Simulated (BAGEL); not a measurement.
# Timings for C4H2N: HF, B3LYP and more

C4H2N has 7 atoms, and is taken here with a charge of −1 and with spin multiplicity 1. A run at the B3LYP/def2-SVPD level (116 basis functions) finished in 10 s in BAGEL, on 1 thread of an Arm Neoverse V1. Every run below took under a minute.

Neighbour distances: C–N 1.15 Å, C–C 1.30 to 1.60 Å, C–H 1.08 Å. Single points, computed with BAGEL 1.2.2. Settings: def2-SVPD (116 functions); density fitting with qzvpp-jkfit. Each one ran with 1 thread of an Arm Neoverse V1.

| Method | Energy (hartree) | HOMO–LUMO gap (eV) | Wall time |
| --- | --- | --- | --- |
| HF | −206.79088 | 9.59 | 1.9 s |
| B3LYP | −208.11792 | 4.10 | 10 s |
| PBE0 | −207.86402 | 4.48 | 9.6 s |

No ratio to HF is drawn for B3LYP or PBE0, because of a very short run.

The B3LYP run was launched with `BAGEL_NUM_THREADS=1 BAGEL calc.json > calc.out`.

Each time is the wall time of a single run on a shared host, where other jobs can slow it. Results belong to these settings; their convergence is not shown here.
